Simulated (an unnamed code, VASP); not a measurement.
# Timings for CuZn3: r²SCAN

The system is a crystal of composition CuZn3. A relaxation of cell and atoms at the r²SCAN level (4 atoms, 14×14×14 k mesh) needed 3.8 min in the unnamed code, on 1 thread of an Intel Xeon 6975P-C (Granite Rapids).

Starting cell: 4 atoms, space group I4/mmm, edges of 4.178 Å, angles of 102.5°, 113.1° and 113.1°, 13.89 Å³ per atom. Relaxation of cell and atoms, run with the unnamed code. Settings: plane waves to 500 eV with PAW; a 14×14×14 k mesh; no spin polarisation. r²SCAN took 3.8 min on 1 thread of an Intel Xeon 6975P-C (Granite Rapids). Result: relaxed volume 13.11 Å³/atom, no gap.

Another cell: 4 atoms, space group I4/mmm, edges of 4.683 Å, angles of 132.3°, 132.3° and 69.7°, 13.76 Å³ per atom. Single point with forces, stress and fields on a grid, computed with VASP 6.6.1. Settings: plane waves to 600 eV with PAW (Cu, Zn); a 16×16×16 k mesh; no spin polarisation; PBE+U (U = 5 eV on Cu) with 4 MPI ranks on an Intel Xeon Platinum 8375C (Ice Lake). Result: no gap, pressure 0.7 GPa.

The r²SCAN run was launched with `dft run input.yaml --threads 1 --pin off --max-ram 2560MiB --backend cpu --events-out ev --progress --plain --runs-dir out`.

Times are wall-clock times, each measured once on a shared host, where other jobs can slow it. The unnamed code was a development build of December 2026, and later builds may differ in speed. Results belong to these settings; their convergence is not shown here.
